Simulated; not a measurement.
# Timings for Hf7SnO15: PBE, HSE06 and more

The system is a supercell of composition Hf7SnO15 with a charge of +2 per cell. A run at the HSE06 level (23 atoms, 1×1×1 shifted k mesh) needed 8.2 s, on one NVIDIA H100 GPU and 2 threads of an AMD EPYC 7R13 (Zen 3). Every run below took under ten seconds.

Cell: 23 atoms, edges of 7.471, 6.784 and 7.336 Å, angles of 63.8°, 65.7° and 61.7°, 12.35 Å³ per atom. Single points with forces, computed with an electronic-structure code. Settings: no spin polarisation. Hardware for each run: one NVIDIA H100 GPU and 2 threads of an AMD EPYC 7R13 (Zen 3).
- PBE (plane waves to 420 eV with PAW (an earlier set); 2×2×2 shifted mesh): 3.4 s; gap 3.09 eV, largest force 0.268 eV/Å
- r²SCAN (plane waves to 500 eV with PAW (an earlier set); 1×1×1 shifted mesh): 3.7 s; gap 3.50 eV, largest force 0.242 eV/Å
- HSE06 (plane waves to 420 eV with PAW (an earlier set); 1×1×1 shifted mesh): 8.2 s; gap 4.60 eV, largest force 0.401 eV/Å

No ratio to PBE is drawn for r²SCAN or HSE06, since the runs differ in settings.

Each time is the wall time of a single run on a host shared with other jobs, which makes it rough. Other jobs may have used the GPU too. The program was a development build of December 2026, and later builds may differ in speed. Gaps lie between the cell's highest filled and lowest empty level on the k mesh. The 1×1×1 mesh is coarse, and a denser one would cost more. Results belong to these settings; their convergence is not shown here.
